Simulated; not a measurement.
# How long does r²SCAN take for SnSiH4F?

SnSiH4F (SMILES F[SiH-][Sn-3].[H+].[H+].[H+]) has 7 atoms, and is taken here with a charge of −1 and with spin multiplicity 1. A run at the r²SCAN-D4/def2-SVPD level (111 basis functions) finished in 1.2 s, on 2 threads of an Intel Xeon 6975P-C (Granite Rapids).

Neighbour distances: Sn–Si 2.78 Å, Si–F 1.64 Å, Si–H 1.48 Å. No bond of normal length joins SnSiHF, H, H and H, which come within 2.27 Å. Single points, computed with an electronic-structure code. Each run used 2 threads of an Intel Xeon 6975P-C (Granite Rapids).
- r²SCAN-D4 (def2-SVPD, 111 functions; no search from other starts; core potential): 1.2 s; energy −605.82225 hartree, HOMO–LUMO gap 1.15 eV
- HF (STO-3G, 45 functions): 0.32 s; energy −6348.78947 hartree

No ratio is drawn from the two times, since the runs differ in settings. The highest filled level lies above zero in at least one run, where the extra charge is then held only by the finite basis.

The r²SCAN-D4/def2-SVPD run was launched with `dft run input.yaml --threads 2 --pin off --max-ram 4350MiB --events-out events.jsonl --progress --plain --runs-dir runs`.

Times are wall-clock times, each measured once on a host shared with other jobs, which makes it rough. The times of the program are those of a development build of December 2026. Unless noted, its times include a search for a lower state from other starts. The results hold for the settings shown, and need not be converged.
